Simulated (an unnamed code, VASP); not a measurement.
# Timings for Sr4O4: PBE and r²SCAN

The system is a slab of composition Sr4O4. A relaxation of the atoms at the r²SCAN level (8 atoms, 7×7×1 k mesh) took 66 min in VASP, with 2 MPI ranks on an Intel Xeon 6975P-C (Granite Rapids).

Starting cell: 8 atoms, edges of 3.654, 3.654 and 21.752 Å, angles of 90°. Relaxation of the atoms, run with VASP 6.6.1. Settings: plane waves to 520 eV with PAW (O, Sr_sv); a 7×7×1 k mesh; no spin polarisation. r²SCAN took 66 min with 2 MPI ranks on an Intel Xeon 6975P-C (Granite Rapids). Result: gap 2.87 eV.

Another structure of this composition, at the start: 8 atoms, edges of 3.673, 3.673 and 28.333 Å, angles of 90°. Relaxation of the atoms, computed with the unnamed code. Further output: fields on a grid. Settings: plane waves to 420 eV with PAW (an earlier set); a 10×10×1 k mesh; no spin polarisation; PBE. Result: gap 2.43 eV.

The r²SCAN run was launched with `mpirun -np 2 vasp_std > vasp.out`.

Times are wall-clock times, each measured once on a shared host, where other jobs can slow it. Gaps lie between the cell's highest filled and lowest empty level on the k mesh. The results hold for the settings shown, and need not be converged.
